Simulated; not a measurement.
# BH3 at 13 levels of theory: results, times and hardware

BH3 has 4 atoms, and is taken here as neutral and with spin multiplicity 5, which need not be its ground state. A run at the CCSDTQ/aug-cc-pVDZ level (50 basis functions) needed 17 s, on one NVIDIA H100 GPU and 2 threads of an AMD EPYC 7R13 (Zen 3).

Neighbour distances: B–H 1.19 to 1.28 Å. Single points, run with an electronic-structure code.

| Method | Basis | Energy (hartree) | Correlation energy (hartree) | Dipole (D) | Wall time | Hardware | Notes |
| --- | --- | --- | --- | --- | --- | --- | --- |
| PBE | aug-cc-pVDZ (50 functions) | −26.07163 | – | – | 2.0 s | 1 thread, AMD EPYC 7R13 (Zen 3) | unrestricted |
| r²SCAN | aug-cc-pVDZ (50 functions) | −26.10422 | – | 1.06 | 3.3 s | 1 thread, AMD EPYC 7R13 (Zen 3) | unrestricted; also forces |
| HF | aug-cc-pVDZ (50 functions) | −25.92760 | – | – | 0.34 s | 1 thread, AMD EPYC 7R13 (Zen 3) | unrestricted |
| B3LYP | aug-cc-pVDZ (50 functions) | −26.11390 | – | – | 1.7 s | 1 thread, AMD EPYC 7R13 (Zen 3) | unrestricted |
| PBE0 | aug-cc-pVDZ (50 functions) | −26.07573 | – | 1.16 | 0.94 s | 1 thread, AMD EPYC 7R13 (Zen 3) | unrestricted; also forces |
| r²SCAN0 | aug-cc-pVDZ (50 functions) | −26.09909 | – | – | 1.7 s | 1 thread, AMD EPYC 7R13 (Zen 3) | unrestricted |
| B2PLYP | aug-cc-pVDZ (50 functions) | −26.06320 | – | – | 1.2 s | 1 thread, AMD EPYC 7R13 (Zen 3) | 1 frozen orbital; unrestricted |
| RPA@PBE | aug-cc-pVDZ (50 functions) | −26.09871 | −0.18502 | – | 2.7 s | 1 thread, AMD EPYC 7R13 (Zen 3) | 1 frozen orbital; unrestricted |
| CCSD(T) | def2-SVPD (44 functions) | −25.98651 | −0.09319 | – | 2.8 s | 1 thread, Arm Neoverse V2 | 1 frozen orbital; unrestricted |
| CCSDT | 6-31++G** (37 functions) | −26.00915 | −0.08896 | – | 29 s | 1 thread, Intel Xeon Platinum 8259CL (Cascade Lake) | 1 frozen orbital; restricted open-shell; also forces |
| CCSDT(Q) | aug-cc-pVDZ (50 functions) | −26.01946 | −0.09187 | – | 17 s | 1 thread, AMD EPYC 7R13 (Zen 3) | 1 frozen orbital; unrestricted |
| CCSDTQ | aug-cc-pVDZ (50 functions) | −26.01948 | −0.09336 | – | 17 s | 1 × NVIDIA H100 + 2 threads, AMD EPYC 7R13 (Zen 3) | 1 frozen orbital; restricted open-shell |

No ratio to PBE/aug-cc-pVDZ is drawn for the higher levels, because of different hardware or settings or searches for a lower state. The T1 diagnostic reaches 0.070, so coupled cluster is less dependable here than usual.

Another geometry was used too. Neighbour distances: B–H 1.19 to 1.28 Å. No bond of normal length joins BH2 and H, which come within 2.28 Å. The geometry need not be a minimum. Single point, run with an electronic-structure code. Settings: 6-31G (15 functions); restricted open-shell. full CI (1 frozen orbital) took 13 s on one NVIDIA H100 GPU and 1 thread of an AMD EPYC 7R13 (Zen 3). Result: energy −26.10700 hartree.

The CCSDTQ/aug-cc-pVDZ run was launched with `dft run in.yaml --threads 2 --pin off --events-out ev --progress --plain --max-ram 49920MiB --backend cuda --devices 0, --max-vram 37GiB`.

Each time is the wall time of a single run on a host shared with other jobs, which makes it rough. Other jobs may have used the GPU too. The program was a development build of December 2026, and later builds may differ in speed. Unless noted, its times include a search for a lower state from other starts. The results hold for the settings shown, and need not be converged.
